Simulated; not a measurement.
# How long does CCSD(T) take for BeGaSiSbH4?

BeGaSiSbH4 (SMILES [Be]1[SiH2][SbH][GaH]1) has 8 atoms, and is taken here as neutral and with spin multiplicity 1. A run at the CCSD(T)/def2-SVP level (105 basis functions) finished in 15 s, on 2 threads of an Intel Xeon at 2.7 GHz.

Neighbour distances include: Ga–Sb 2.76 Å, Si–Sb 2.64 Å, Be–Ga 2.19 Å, Be–Si 2.14 Å. Single points, run with an electronic-structure code. Settings: core potential. Each one ran with 2 threads of an Intel Xeon at 2.7 GHz.

| Method | Basis | Energy (hartree) | Correlation energy (hartree) | HOMO–LUMO gap (eV) | Dipole (D) | Wall time | Notes |
| --- | --- | --- | --- | --- | --- | --- | --- |
| PBE0 | def2-TZVPD (211 functions) | −2471.34682 | – | 3.10 | 1.35 | 13 s | also forces |
| MP2 | def2-TZVPP (215 functions) | −2469.15710 | −0.76678 | – | – | 11 s | 18 frozen orbitals |
| CCSD(T) | def2-SVP (105 functions) | −2468.52370 | −0.50925 | – | – | 15 s | 18 frozen orbitals |

No ratio to PBE0/def2-TZVPD is drawn for MP2/def2-TZVPP or CCSD(T)/def2-SVP, since the runs differ in settings.

The CCSD(T)/def2-SVP run was launched with `dft run input.yaml --threads 2 --pin off --max-ram 4350MiB --events-out events.jsonl --progress --plain --runs-dir runs`.

Times are wall-clock times, each measured once on a shared host, where other jobs can slow it. The program was a development build of December 2026, and later builds may differ in speed. Unless noted, its times include a search for a lower state from other starts. Results belong to these settings; their convergence is not shown here.
